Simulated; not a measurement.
# How long does CCSD(T) take for C2H6FS?

C2H6FS has 10 atoms, and is taken here with a charge of −1 and with spin multiplicity 1. A run at the CCSD(T)/def2-TZVPPD level (267 basis functions) finished in 2.9 min, on 4 threads of an Arm Neoverse V1.

Neighbour distances: C–S 1.83 Å, C–C 1.51 Å, S–H 1.34 Å, C–H 1.09 to 1.13 Å. No bond of normal length joins F and C2H6S, which come within 1.69 Å. The geometry need not be a minimum. Single points, computed with an electronic-structure code. Each one ran with 4 threads of an Arm Neoverse V1.

| Method | Basis | Energy (hartree) | Correlation energy (hartree) | HOMO–LUMO gap (eV) | Wall time | Notes |
| --- | --- | --- | --- | --- | --- | --- |
| LDA | def2-TZVPPD (267 functions) | −575.20308 | – | – | 1.4 s |  |
| PBE-D4 | def2-TZVPPD (267 functions) | −577.60546 | – | – | 2.1 s |  |
| B97M-V | def2-TZVPPD (267 functions) | −577.83579 | – | – | 9.5 s |  |
| r²SCAN-D4 | def2-TZVPPD (267 functions) | −577.85480 | – | – | 4.4 s |  |
| HF | STO-3G (30 functions) | −569.15711 | – | – | 0.10 s |  |
| B3LYP-D4 | def2-TZVPPD (267 functions) | −578.01673 | – | – | 3.0 s |  |
| PBE0-D4 | def2-TZVPPD (267 functions) | −577.64417 | – | 4.19 | 2.9 s |  |
| ωB97M-V | def2-TZVPPD (267 functions) | −577.87402 | – | – | 9.0 s |  |
| PBE-QIDH | def2-TZVPPD (267 functions) | −577.53202 | – | – | 6.0 s | 8 frozen orbitals |
| MP2 | def2-QZVPPD (469 functions) | −577.18708 | −0.89390 | – | 23 s | 8 frozen orbitals |
| RPA@PBE | def2-TZVPPD (267 functions) | −577.58069 | −1.35829 | – | 7.0 s | 8 frozen orbitals |
| CCSD(T) | def2-TZVPPD (267 functions) | −577.18032 | −0.90510 | – | 2.9 min | 8 frozen orbitals |

At the same numerical settings on the same kind of machine, PBE-QIDH/def2-TZVPPD took about 2.8 times as long as PBE-D4/def2-TZVPPD, RPA@PBE/def2-TZVPPD about 3.3 times and CCSD(T)/def2-TZVPPD about 83 times. No ratio to PBE-D4/def2-TZVPPD is drawn for MP2/def2-QZVPPD, since the runs differ in settings.

The CCSD(T)/def2-TZVPPD run was launched with `dft run in.yaml --threads 4 --pin off --events-out ev --progress --plain --max-ram 9574MiB`.

Each time is the wall time of a single run on a shared host, where other jobs can slow it. The times of the program are those of a development build of December 2026. Unless noted, its times include a search for a lower state from other starts. Results belong to these settings; their convergence is not shown here.
